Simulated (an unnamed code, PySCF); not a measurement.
# C2H8GeSi at 10 levels of theory: results, times and hardware

C2H8GeSi (SMILES C=C[SiH2][GeH3]) has 12 atoms, and is taken here as neutral and with spin multiplicity 1. A run at the CCSD(T)/def2-TZVPP level (264 basis functions) took 3.5 min in the unnamed code, on 4 threads of an Arm Neoverse V1.

Neighbour distances include: Ge–Si 2.38 Å, Si–C 1.86 Å, C–C 1.33 Å, Ge–H 1.54 Å. Single points, computed with the unnamed code. Each one ran with 4 threads of an Arm Neoverse V1.

| Method | Basis | Energy (hartree) | Correlation energy (hartree) | HOMO–LUMO gap (eV) | Dipole (D) | Wall time | Notes |
| --- | --- | --- | --- | --- | --- | --- | --- |
| PBE-D4 | def2-TZVPP (264 functions) | −2446.95083 | – | 4.92 | 0.87 | 2.8 s | also forces |
| r²SCAN-D4 | def2-TZVPP (264 functions) | −2447.44354 | – | 5.34 | 0.91 | 5.5 s | also forces |
| PBE0-D4 | def2-TZVPP (264 functions) | −2447.04947 | – | 6.94 | – | 3.7 s |  |
| ωB97M-V | def2-TZVPP (264 functions) | −2447.33242 | – | 11.02 | 0.94 | 14 s | also forces |
| ωB97X-V | def2-TZVPP (264 functions) | −2447.27066 | – | 11.34 | – | 9.5 s |  |
| B2PLYP | def2-TZVPP (264 functions) | −2446.95905 | – | – | – | 7.0 s | 16 frozen orbitals |
| MP2 | def2-QZVPP (513 functions) | −2445.77261 | −1.00977 | – | – | 30 s | 16 frozen orbitals |
| CCSD(T) | def2-TZVPP (264 functions) | −2445.50638 | −0.79820 | – | – | 3.5 min | 16 frozen orbitals |

At the same numerical settings on the same kind of machine, r²SCAN-D4/def2-TZVPP took about 2.0 times as long as PBE-D4/def2-TZVPP, and ωB97M-V/def2-TZVPP about 5.0 times. No ratio to PBE-D4/def2-TZVPP is drawn for the other higher levels, since the runs differ in settings.

The geometry is the same as above. Single points, run with PySCF 2.14.0. Each run used 1 thread of an AMD EPYC (Zen 3).

| Method | Basis | Energy (hartree) | Correlation energy (hartree) | HOMO–LUMO gap (eV) | Dipole (D) | Notes |
| --- | --- | --- | --- | --- | --- | --- |
| SVWN5 | 6-31G** (118 functions) | −2442.08651 | – | 5.02 | 0.89 | also forces |
| PBE0 | 6-31G** (118 functions) | −2446.70312 | – | 7.17 | 0.91 | also forces |
| CCSD(T) | 6-31G (74 functions) | −2444.71006 | −0.49307 | – | – | 16 frozen orbitals |

The CCSD(T)/def2-TZVPP run was launched with `dft run in.yaml --threads 4 --pin off --events-out ev --progress --plain --max-ram 10444MiB`.

Each time is the wall time of a single run on a shared host, where other jobs can slow it. The times of the unnamed code are those of a development build of December 2026. Unless noted, its times include a search for a lower state from other starts. The results hold for the settings shown, and need not be converged.
